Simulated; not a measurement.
TaIn4: results and run times by method

The system is a crystal of composition TaIn4. A run at the r²SCAN level (10 atoms, 10×10×2 k mesh) finished in 80 s, on 1 thread of an Arm Neoverse V2.

Cell: 10 atoms, space group P4/nmm, edges of 3.545, 3.545 and 19.957 Å, angles of 90°, 25.08 Å³ per atom. Single points with forces and stress, run with an electronic-structure code. Settings: no spin polarisation. Each run used 1 thread of an Arm Neoverse V2.

Method  Basis        k mesh   Gap (eV)  Pressure (GPa)  Largest force (eV/Å)  Wall time
PBE     PAW, 420 eV  6×6×1    none      0.2             0.106                 9.0 s
r²SCAN  PAW, 500 eV  10×10×2  none      −2.0            0.095                 80 s

No ratio is drawn from the two times, since the runs differ in settings.

The r²SCAN run was launched with:
    dft run input.yaml --threads 1 --pin off --max-ram 2560MiB --backend cpu --events-out ev --progress --plain --runs-dir out

Times are wall-clock times, each measured once on a shared host, where other jobs can slow it. The program was a development build of December 2026, and later builds may differ in speed. The results hold for the settings shown, and need not be converged.
